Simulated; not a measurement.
# C2H8Cl2O4W: results and run times by method

C2H8Cl2O4W (SMILES C[O][W]([OH])([OH])([Cl])([Cl])[O]C) has 17 atoms, and is taken here as neutral and with spin multiplicity 1. A run at the CCSD(T)/def2-TZVPP level (438 basis functions) finished in 53 s, on one NVIDIA H100 GPU and 4 threads of an AMD EPYC 7R13 (Zen 3). Every run below took under a minute.

Neighbour distances include: W–Cl 2.38 Å, W–O 1.84 to 1.90 Å, C–O 1.40 Å, O–H 0.96 Å. Single points, computed with an electronic-structure code. Settings: core potential. Each one ran with one NVIDIA H100 GPU and 4 threads of an AMD EPYC 7R13 (Zen 3).

| Method | Basis | Energy (hartree) | Correlation energy (hartree) | HOMO–LUMO gap (eV) | Dipole (D) | Wall time | Notes |
| --- | --- | --- | --- | --- | --- | --- | --- |
| BLYP-D4 | def2-TZVPP (438 functions) | −1369.80085 | – | 3.15 | – | 5.5 s |  |
| revPBE-D4 | def2-TZVPP (438 functions) | −1369.69222 | – | 3.22 | – | 4.2 s |  |
| B97M-V | def2-TZVPP (438 functions) | −1369.54102 | – | 3.64 | – | 4.9 s |  |
| r²SCAN-D4 | def2-TZVPP (438 functions) | −1369.66512 | – | 3.54 | 3.10 | 4.7 s | also forces |
| HSE06-D4 | def2-TZVPP (438 functions) | −1369.10045 | – | 4.41 | – | 4.0 s |  |
| PBE0-D4 | def2-TZVPP (438 functions) | −1369.13528 | – | 5.19 | – | 3.0 s |  |
| ωB97X-V | def2-TZVPP (438 functions) | −1369.54932 | – | 9.57 | – | 5.0 s |  |
| PBE-QIDH | def2-TZVPP (438 functions) | −1368.80457 | – | – | – | 7.0 s | 16 frozen orbitals |
| MP2 | def2-QZVPP (803 functions) | −1368.07342 | −2.42626 | – | – | 10 s | 16 frozen orbitals |
| RPA@PBE | def2-TZVPP (438 functions) | −1368.84217 | −3.39396 | – | – | 11 s | 16 frozen orbitals |
| CCSD(T) | def2-TZVPP (438 functions) | −1367.94085 | −2.33812 | – | – | 53 s | 16 frozen orbitals |

No ratio to BLYP-D4/def2-TZVPP is drawn for the higher levels, because of different settings or a GPU on a shared host.

The CCSD(T)/def2-TZVPP run was launched with `dft run in.yaml --threads 4 --pin off --events-out ev --progress --plain --max-ram 46080MiB --backend cuda --devices 0, --max-vram 37GiB`.

Each time is the wall time of a single run on a shared host, where other jobs can slow it. Other jobs may have used the GPU too. The times of the program are those of a development build of December 2026. Unless noted, its times include a search for a lower state from other starts. The results hold for the settings shown, and need not be converged.
